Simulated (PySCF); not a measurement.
# How long does PBE0 take for C6H12O2?

C6H12O2 (SMILES CC1COC(C)CO1) has 20 atoms, and is taken here as neutral and with spin multiplicity 1. A TDDFT calculation at the PBE0/def2-SVPD level (262 basis functions) finished in 62 s in PySCF, on 1 thread of an Arm Neoverse V1.

Neighbour distances: C–O 1.41 to 1.42 Å, C–C 1.52 to 1.53 Å, C–H 1.09 to 1.10 Å. TDDFT calculations with polarisability, computed with PySCF 2.14.0 (with in-house routines). Settings: density fitting.
- KT3 (6-31G, 96 functions; 6 singlets and 2 triplets; Tamm–Dancoff): 15 s on 1 thread of an Arm Neoverse V2; lowest singlet excitation 7.09 eV, HOMO–LUMO gap 6.96 eV
- PBE0 (def2-SVPD, 262 functions; 6 singlets and 2 triplets; also fields on a grid): 62 s on 1 thread of an Arm Neoverse V1; lowest singlet excitation 6.71 eV, HOMO–LUMO gap 7.77 eV
- mPW1PW91 (STO-3G, 52 functions; 3 singlets and 5 triplets; Tamm–Dancoff): 5.4 s on 1 thread of an Arm Neoverse V1; lowest singlet excitation 9.44 eV, HOMO–LUMO gap 11.28 eV

No ratio to KT3/6-31G is drawn for PBE0/def2-SVPD or mPW1PW91/STO-3G, since the runs differ in hardware and settings.

Each time is the wall time of a single run on a shared host, where other jobs can slow it. The results hold for the settings shown, and need not be converged.
